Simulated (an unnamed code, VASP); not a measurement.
# How long does r²SCAN take for NiAl?

The system is a crystal of composition NiAl. A relaxation of cell and atoms at the r²SCAN level (4 atoms, 18×18×6 k mesh) needed 95 s in the unnamed code, on 1 thread of an Arm Neoverse V2.

Starting cell: 4 atoms, space group P6_3/mmc, edges of 2.695, 2.695 and 7.735 Å, angles of 90°, 90° and 120°, 12.16 Å³ per atom. Relaxation of cell and atoms, computed with the unnamed code. Settings: plane waves to 500 eV with PAW; an 18×18×6 k mesh; no spin polarisation. r²SCAN took 95 s on 1 thread of an Arm Neoverse V2. Result: relaxed volume 12.18 Å³/atom, no gap.

Another cell: 4 atoms, space group P6_3/mmc, edges of 3.608, 3.608 and 5.042 Å, angles of 90°, 90° and 120°, 14.21 Å³ per atom. Single point with forces and stress, run with VASP 6.6.1. Settings: plane waves to 520 eV with PAW (Al, Ni); a 10×10×6 k mesh; no spin polarisation; PBE. Result: no gap, pressure 0.0 GPa.

The r²SCAN run was launched with `dft run input.yaml --threads 1 --pin off --max-ram 3072MiB --backend cpu --events-out ev --progress --plain --runs-dir out`.

Each time is the wall time of a single run on a host shared with other jobs, which makes it rough. The unnamed code was a development build of December 2026, and later builds may differ in speed. The results hold for the settings shown, and need not be converged.
